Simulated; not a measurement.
Ge2H6O7 at 9 levels of theory: results, times and hardware

Ge2H6O7 has 15 atoms, and is taken here as neutral and with spin multiplicity 1. A run at the RPA@PBE/def2-SVP level (192 basis functions) finished in 7.5 s, on 4 threads of an Arm Neoverse V1, building on an earlier run. Every run below took under a minute.

Neighbour distances: Ge–O 1.77 to 1.86 Å, O–O 1.47 to 1.48 Å, Ge–H 1.53 Å, O–H 0.98 to 1.00 Å. Single points, computed with an electronic-structure code. Settings: no search from other starts. Each run used 4 threads of an Arm Neoverse V1.

Method     Basis                      Energy (hartree)  Correlation energy (hartree)  HOMO–LUMO gap (eV)  Dipole (D)  Wall time  Notes
PBE-D4     def2-SVP (192 functions)   −4682.05605       –                             3.99                –           3.2 s      started from an earlier run
r²SCAN-D4  def2-TZVP (349 functions)  −4684.12268       –                             4.68                –           13 s       started from an earlier run
HF         6-31G (129 functions)      −4677.28284       –                             15.42               –           1.8 s
B3LYP-D4   6-31G (129 functions)      −4683.37001       –                             6.06                –           3.7 s
HSE06-D4   def2-TZVP (349 functions)  −4683.28402       –                             6.28                0.91        25 s       started from an earlier run; also forces
PBE0-D4    def2-SVP (192 functions)   −4682.12817       –                             7.11                –           5.5 s      started from an earlier run
B2PLYP     def2-TZVP (349 functions)  −4683.31070       –                             –                   –           26 s       25 frozen orbitals; started from an earlier run
MP2        def2-SVP (192 functions)   −4679.00485       −1.78990                      –                   –           6.0 s      25 frozen orbitals; started from an earlier run
RPA@PBE    def2-SVP (192 functions)   −4679.71241       −2.64024                      –                   –           7.5 s      25 frozen orbitals; started from an earlier run

On like hardware and at like settings, B3LYP-D4/6-31G took about 2.1 times as long as HF/6-31G. No ratio to HF/6-31G is drawn for the other higher levels, since the runs differ in settings.

The RPA@PBE/def2-SVP run was launched with:
    dft run in.yaml --threads 4 --pin off --events-out ev --progress --plain --max-ram 4787MiB

Times are wall-clock times, each measured once on a host shared with other jobs, which makes it rough. The program was a development build of December 2026, and later builds may differ in speed. Results belong to these settings; their convergence is not shown here.
